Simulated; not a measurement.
# Timings for C3H7LiO: r²SCAN and PBE0

C3H7LiO (SMILES [Li][O]C(C)C) has 12 atoms, and is taken here as neutral and with spin multiplicity 3, which need not be its ground state. A run at the PBE0/def2-TZVPD level (231 basis functions) took 57 s, on 2 threads of an Intel Xeon Platinum 8488C (Sapphire Rapids). Every run below took under a minute.

Neighbour distances: C–O 1.38 Å, C–C 1.54 Å, Li–O 1.58 Å, C–H 1.09 to 1.11 Å. Single point, computed with an electronic-structure code. Settings: def2-TZVPD (231 functions); unrestricted. PBE0 took 57 s on 2 threads of an Intel Xeon Platinum 8488C (Sapphire Rapids). Result: energy −200.99830 hartree.

Another geometry was used too. Neighbour distances: C–O 1.38 Å, C–C 1.53 Å, Li–O 1.54 Å, C–H 1.09 to 1.11 Å. Single point, computed with an electronic-structure code. Settings: def2-SVP (100 functions); unrestricted; no search from other starts. r²SCAN-D4 took 4.2 s on 2 threads of an Intel Xeon Platinum 8488C (Sapphire Rapids). Result: energy −200.89662 hartree.

The PBE0/def2-TZVPD run was launched with `dft run input.yaml --threads 2 --pin off --max-ram 4350MiB --events-out events.jsonl --progress --plain --runs-dir runs`.

Each time is the wall time of a single run on a shared host, where other jobs can slow it. The program was a development build of December 2026, and later builds may differ in speed. Unless noted, its times include a search for a lower state from other starts. Results belong to these settings; their convergence is not shown here.
